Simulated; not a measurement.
# NaTlSe2 at 2 levels of theory: results, times and hardware

The system is a crystal of composition NaTlSe2. A relaxation of cell and atoms at the r²SCAN+rVV10 level (8 atoms, 4×4×4 k mesh) took 31 s, on 4 threads of an Arm Neoverse V2. Every run below took under a minute.

Starting cell: 8 atoms, space group I4/mcm, edges of 6.421 Å, angles of 106.7°, 106.7° and 115.1°, 25.28 Å³ per atom. Relaxation of cell and atoms, computed with an electronic-structure code. Settings: plane waves to 500 eV with PAW; a 4×4×4 k mesh; no spin polarisation. r²SCAN+rVV10 took 31 s on 4 threads of an Arm Neoverse V2. Result: relaxed volume 25.52 Å³/atom, gap 1.10 eV.

Starting cell: 8 atoms, space group I4/mcm, edges of 6.584 Å, angles of 106.7°, 106.7° and 115.3°, 27.25 Å³ per atom. Relaxation of cell and atoms, computed with an electronic-structure code. Further output: fields on a grid. Settings: plane waves to 420 eV with PAW; a 6×6×6 k mesh; no spin polarisation. PBE took 28 s on 4 threads of an Arm Neoverse V1. Result: relaxed volume 27.16 Å³/atom, gap 0.73 eV.

The r²SCAN+rVV10 run was launched with `dft run input.yaml --threads 4 --pin off --max-ram 4608MiB --backend cpu --events-out ev --progress --plain --runs-dir out`.

Times are wall-clock times, each measured once on a shared host, where other jobs can slow it. The times of the program are those of a development build of December 2026. Gaps are read on the k mesh, which can miss the band edges. Results belong to these settings; their convergence is not shown here.
